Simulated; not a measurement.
# The cost of calculations on Be6S

The system is a crystal of composition Be6S. A run at the r²SCAN level (7 atoms, 12×12×6 k mesh) took 35 s, on 1 thread of an Intel Xeon at 2.5 GHz (Skylake/Cascade Lake). Every run below took under a minute.

Cell: 7 atoms, space group P31m, edges of 3.936, 3.936 and 5.861 Å, angles of 90°, 90° and 120°, 11.23 Å³ per atom. Single points with forces and stress, run with an electronic-structure code. Settings: no spin polarisation. Each run used 1 thread of an Intel Xeon at 2.5 GHz (Skylake/Cascade Lake).
- PBE (plane waves to 420 eV with PAW; 6×6×4 mesh): 4.8 s; no gap, pressure 0.0 GPa, largest force 0.042 eV/Å
- r²SCAN (plane waves to 500 eV with PAW; 12×12×6 mesh): 35 s; no gap, pressure 0.0 GPa, largest force 0.129 eV/Å

No ratio is drawn from the two times, since the runs differ in settings.

The r²SCAN run was launched with `dft run input.yaml --threads 1 --pin off --max-ram 2560MiB --backend cpu --events-out ev --progress --plain --runs-dir out`.

Times are wall-clock times, each measured once on a shared host, where other jobs can slow it. The times of the program are those of a development build of December 2026. Results belong to these settings; their convergence is not shown here.
